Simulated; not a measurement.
# The cost of calculations on Si2N2H7Cl

Si2N2H7Cl (SMILES N[SiH](N)[SiH2]Cl) has 12 atoms, and is taken here as neutral and with spin multiplicity 1. A run at the CCSD(T)/def2-TZVPP level (286 basis functions) took 3.4 min, on 4 threads of an Arm Neoverse V2.

Neighbour distances include: Si–Cl 2.08 Å, Si–Si 2.35 Å, Si–N 1.71 to 1.72 Å, Si–H 1.49 Å. Single points, run with an electronic-structure code. Hardware for each run: 4 threads of an Arm Neoverse V2.

| Method | Basis | Energy (hartree) | Correlation energy (hartree) | HOMO–LUMO gap (eV) | Dipole (D) | Wall time | Notes |
| --- | --- | --- | --- | --- | --- | --- | --- |
| LDA | def2-TZVPP (286 functions) | −1148.35351 | – | 4.36 | – | 1.5 s |  |
| BLYP-D4 | def2-TZVPP (286 functions) | −1153.06303 | – | 4.53 | – | 2.6 s |  |
| B97M-V | def2-TZVPP (286 functions) | −1152.81191 | – | 5.00 | – | 9.5 s |  |
| r²SCAN-D4 | def2-TZVPP (286 functions) | −1152.95490 | – | 5.04 | 1.99 | 6.0 s | also forces |
| HSE06-D4 | def2-TZVPP (286 functions) | −1152.55424 | – | 5.81 | – | 4.3 s |  |
| PBE0-D4 | def2-TZVPP (286 functions) | −1152.58175 | – | 6.58 | – | 3.9 s |  |
| ωB97X-V | def2-TZVPP (286 functions) | −1152.90358 | – | 10.95 | – | 9.5 s |  |
| B2PLYP | def2-TZVPP (286 functions) | −1152.63604 | – | – | – | 6.5 s | 17 frozen orbitals |
| MP2 | def2-QZVPP (534 functions) | −1151.51279 | −0.93407 | – | – | 23 s | 17 frozen orbitals |
| RPA@PBE | def2-TZVPP (286 functions) | −1151.93641 | −1.46020 | – | – | 6.0 s | 17 frozen orbitals |
| CCSD(T) | def2-TZVPP (286 functions) | −1151.50099 | −0.95918 | – | – | 3.4 min | 17 frozen orbitals |

On like hardware and at like settings, B2PLYP/def2-TZVPP took about 4.5 times as long as LDA/def2-TZVPP, RPA@PBE/def2-TZVPP about 4.1 times and CCSD(T)/def2-TZVPP about 140 times. No ratio to LDA/def2-TZVPP is drawn for r²SCAN-D4/def2-TZVPP or MP2/def2-QZVPP, since the runs differ in settings.

The CCSD(T)/def2-TZVPP run was launched with `dft run in.yaml --threads 4 --pin off --events-out ev --progress --plain --max-ram 10444MiB`.

Each time is the wall time of a single run on a shared host, where other jobs can slow it. The times of the program are those of a development build of December 2026. Unless noted, its times include a search for a lower state from other starts. Results belong to these settings; their convergence is not shown here.
